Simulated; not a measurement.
# Timings for Ti2ReNi: PBE and r²SCAN

The system is a crystal of composition Ti2ReNi. A relaxation of cell and atoms at the r²SCAN level (4 atoms, 14×14×14 k mesh) needed 5.7 min, on 1 thread of an Arm Neoverse V2.

Starting cell: 4 atoms, space group Fm-3m, edges of 4.322 Å, angles of 60°, 14.27 Å³ per atom. Relaxations of cell and atoms, computed with an electronic-structure code. Settings: a 14×14×14 k mesh.

| Method | Basis | Relaxed volume (Å³/atom) | Gap (eV) | Net moment (μB) | Wall time | Hardware | Notes |
| --- | --- | --- | --- | --- | --- | --- | --- |
| PBE | PAW, 420 eV | 14.43 | none | – | 46 s | 1 thread, Arm Neoverse V1 | no spin polarisation |
| r²SCAN | PAW, 500 eV | 14.23 | none | 0.71 | 5.7 min | 1 thread, Arm Neoverse V2 | spin-polarised; also populations |

No ratio is drawn from the two times, since the runs differ in hardware and settings.

The r²SCAN run was launched with `dft run input.yaml --threads 1 --pin off --max-ram 2560MiB --backend cpu --events-out ev --progress --plain --runs-dir out`.

Times are wall-clock times, each measured once on a host shared with other jobs, which makes it rough. The program was a development build of December 2026, and later builds may differ in speed. With spin, its times can include a search for a lower state. Some runs may not have reached the lowest state. Results belong to these settings; their convergence is not shown here.
